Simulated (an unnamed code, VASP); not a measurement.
# How long does r²SCAN take for FeOBr?

The system is a crystal of composition FeOBr. A relaxation of cell and atoms at the r²SCAN level (6 atoms, 5×3×5 k mesh) needed 22 min in VASP, with 1 MPI rank on an Intel Xeon 6975P-C (Granite Rapids).

Starting cell: 6 atoms, space group Pmmn, edges of 3.922, 8.214 and 3.426 Å, angles of 90°, 18.39 Å³ per atom. Relaxation of cell and atoms, computed with VASP 6.6.1. Settings: plane waves to 600 eV with PAW (Br, Fe, O); a 5×3×5 k mesh; no spin polarisation. r²SCAN took 22 min with 1 MPI rank on an Intel Xeon 6975P-C (Granite Rapids). Result: relaxed volume 16.18 Å³/atom, no gap.

The time of r²SCAN includes a first step with PBE, which took 26 s.

Starting cell: 6 atoms, space group Pmmn, edges of 3.891, 7.937 and 3.424 Å, angles of 90°, 17.62 Å³ per atom. Relaxation of cell and atoms, run with the unnamed code. Settings: plane waves to 420 eV with PAW; a 5×3×5 k mesh; no spin polarisation; PBE. Result: relaxed volume 17.94 Å³/atom, no gap.

Each step of the r²SCAN run was launched with `mpirun -np 1 vasp_std > vasp.out`.

Times are wall-clock times, each measured once on a host shared with other jobs, which makes it rough. The unnamed code was a development build of December 2026. The results hold for the settings shown, and need not be converged.
